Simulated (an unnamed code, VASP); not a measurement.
# AlH6O4Cl at 2 levels of theory: results, times and hardware

The system is a periodic cell of composition AlH6O4Cl. A run at the r²SCAN level (24 atoms, 3×3×5 k mesh) took 56 s in the unnamed code, on 1 thread of an Arm Neoverse V1.

Cell: 24 atoms, space group C2/c, edges of 8.053, 8.053 and 5.224 Å, angles of 107.8°, 107.8° and 114°, 10.67 Å³ per atom. Single points with forces, stress, populations and field gradients, run with the unnamed code. Settings: a 3×3×5 k mesh; no spin polarisation. Each one ran with 1 thread of an Arm Neoverse V1.
- PBE (plane waves to 420 eV with PAW; also fields on a grid): 27 s; gap 5.15 eV, pressure −0.2 GPa, largest force 0.179 eV/Å
- r²SCAN (plane waves to 500 eV with PAW): 56 s; gap 5.77 eV, pressure −3.2 GPa, largest force 0.599 eV/Å

No ratio is drawn from the two times, since the runs differ in settings.

Another cell: 24 atoms, space group C2/c, edges of 7.933, 7.933 and 5.128 Å, angles of 107.9°, 107.9° and 112.8°, 10.30 Å³ per atom. Single point with forces, stress and field gradients, run with VASP 6.6.1. Settings: plane waves to 520 eV with PAW (Al, Cl, H, O); a 4×4×5 k mesh; no spin polarisation; r²SCAN on one NVIDIA H100 GPU and 1 MPI rank on an AMD EPYC 7R13 (Zen 3). Result: gap 5.80 eV, pressure −2.1 GPa, largest force 0.335 eV/Å.

The r²SCAN (unnamed code) run was launched with `dft run input.yaml --threads 1 --pin off --max-ram 2560MiB --backend cpu --events-out ev --progress --plain --runs-dir out`.

Times are wall-clock times, each measured once on a shared host, where other jobs can slow it. The unnamed code was a development build of December 2026, and later builds may differ in speed. Gaps are read on the k mesh, which can miss the band edges. The results hold for the settings shown, and need not be converged.
